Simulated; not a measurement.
# Timings for C2H4BN: PBE, CCSD(T) and more

C2H4BN has 8 atoms, and is taken here as neutral and with spin multiplicity 1. A run at the CCSD(T)/def2-TZVPP level (180 basis functions) took 44 s, on 2 threads of an Intel Xeon at 2.5 GHz. Every run below took under a minute.

Neighbour distances include: C–N 1.34 to 1.44 Å, B–N 1.38 Å, B–C 1.54 Å, C–H 1.09 Å. Single points, run with an electronic-structure code. Settings: def2-TZVPP (180 functions). Each run used 2 threads of an Intel Xeon at 2.5 GHz.

| Method | Energy (hartree) | Correlation energy (hartree) | HOMO–LUMO gap (eV) | Wall time | Notes |
| --- | --- | --- | --- | --- | --- |
| PBE-D4 | −157.96245 | – | – | 2.7 s |  |
| r²SCAN-D4 | −158.07367 | – | – | 4.5 s |  |
| B3LYP-D4 | −158.18917 | – | – | 3.7 s |  |
| PBE0-D4 | −157.97830 | – | 5.25 | 4.3 s |  |
| ωB97M-V | −158.10818 | – | – | 10 s |  |
| CCSD(T) | −157.82136 | −0.65932 | – | 44 s | 4 frozen orbitals |

With matching settings and hardware, r²SCAN-D4 took about 1.7 times as long as PBE-D4, ωB97M-V about 3.8 times and CCSD(T) about 17 times.

The CCSD(T) run was launched with `dft run in.yaml --threads 2 --pin off --events-out ev --progress --plain --max-ram 4352MiB`.

Each time is the wall time of a single run on a shared host, where other jobs can slow it. The program was a development build of December 2026, and later builds may differ in speed. Unless noted, its times include a search for a lower state from other starts. Results belong to these settings; their convergence is not shown here.
